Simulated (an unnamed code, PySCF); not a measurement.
# The cost of calculations on Si2H4OClF

Si2H4OClF (SMILES F[SiH2]O[SiH2]Cl) has 9 atoms, and is taken here as neutral and with spin multiplicity 1. A run at the CCSD(T)/def2-TZVPP level (244 basis functions) finished in 3.5 min in the unnamed code, on 4 threads of an Arm Neoverse N1.

Neighbour distances: Si–Cl 2.05 Å, Si–F 1.59 Å, Si–O 1.62 to 1.63 Å, Si–H 1.48 Å. Single points, computed with the unnamed code. Hardware for each run: 4 threads of an Arm Neoverse N1.

| Method | Basis | Energy (hartree) | Correlation energy (hartree) | HOMO–LUMO gap (eV) | Dipole (D) | Wall time | Notes |
| --- | --- | --- | --- | --- | --- | --- | --- |
| LDA | def2-TZVPP (244 functions) | −1211.97729 | – | 6.71 | – | 2.0 s |  |
| revPBE-D4 | def2-TZVPP (244 functions) | −1216.72403 | – | 7.02 | – | 3.4 s |  |
| B97M-V | def2-TZVPP (244 functions) | −1216.65798 | – | 7.58 | – | 12 s |  |
| r²SCAN-D4 | def2-TZVPP (244 functions) | −1216.82644 | – | 7.70 | 1.32 | 7.5 s | also forces |
| HSE06-D4 | def2-TZVPP (244 functions) | −1216.38513 | – | 8.42 | – | 6.0 s |  |
| PBE0-D4 | def2-TZVPP (244 functions) | −1216.41393 | – | 9.20 | – | 5.0 s |  |
| ωB97X-V | def2-TZVPP (244 functions) | −1216.76641 | – | 13.68 | – | 13 s |  |
| PBE-QIDH | def2-TZVPP (244 functions) | −1216.14236 | – | – | – | 8.5 s | 17 frozen orbitals |
| MP2 | def2-QZVPP (444 functions) | −1215.37846 | −0.99187 | – | – | 28 s | 17 frozen orbitals |
| RPA@PBE | def2-TZVPP (244 functions) | −1215.75713 | −1.48268 | – | – | 7.5 s | 17 frozen orbitals |
| CCSD(T) | def2-TZVPP (244 functions) | −1215.33105 | −0.98535 | – | – | 3.5 min | 17 frozen orbitals |

At the same numerical settings on the same kind of machine, PBE-QIDH/def2-TZVPP took about 4.3 times as long as LDA/def2-TZVPP, RPA@PBE/def2-TZVPP about 3.8 times and CCSD(T)/def2-TZVPP about 110 times. No ratio to LDA/def2-TZVPP is drawn for r²SCAN-D4/def2-TZVPP or MP2/def2-QZVPP, since the runs differ in settings.

Another geometry was used too. Neighbour distances: Si–Cl 2.06 Å, Si–F 1.62 Å, Si–O 1.65 Å, Si–H 1.48 Å. NMR calculations, run with PySCF 2.14.0 (with in-house routines). Settings: pcSseg-2 (257 functions); density fitting. Each run used 1 thread of an Arm Neoverse V2.

| Method | Mean H shielding (ppm) | HOMO–LUMO gap (eV) |
| --- | --- | --- |
| PBE | 25.56 | 6.81 |
| B3LYP | 26.09 | 8.61 |

The CCSD(T)/def2-TZVPP run was launched with `dft run in.yaml --threads 4 --pin off --events-out ev --progress --plain --max-ram 10444MiB`.

Times are wall-clock times, each measured once on a host shared with other jobs, which makes it rough. The times of the unnamed code are those of a development build of December 2026. Unless noted, its times include a search for a lower state from other starts. Results belong to these settings; their convergence is not shown here.
